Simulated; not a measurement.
# The cost of calculations on Pt2Si2

Pt2Si2 has 4 atoms, and is taken here with a charge of +1 and with spin multiplicity 2. A run at the PBE0-D4/def2-TZVP level (154 basis functions) needed 4.7 s, on 4 threads of an Arm Neoverse V2, building on an earlier run. Every run below took under ten seconds.

Neighbour distances: Pt–Si 2.24 Å, Si–Si 2.72 Å. Single points, computed with an electronic-structure code. Settings: def2-TZVP (154 functions); unrestricted; no search from other starts; core potential; started from an earlier run. Each run used 4 threads of an Arm Neoverse V2.
- PBE-D4: 3.2 s; energy −817.36133 hartree
- PBE0-D4: 4.7 s; energy −817.27386 hartree

No ratio is drawn from the two times, because of a start from an earlier run.

The PBE0-D4 run was launched with `dft run in.yaml --threads 4 --pin off --events-out ev --progress --plain --max-ram 3916MiB`.

Times are wall-clock times, each measured once on a shared host, where other jobs can slow it. The program was a development build of December 2026, and later builds may differ in speed. Results belong to these settings; their convergence is not shown here.
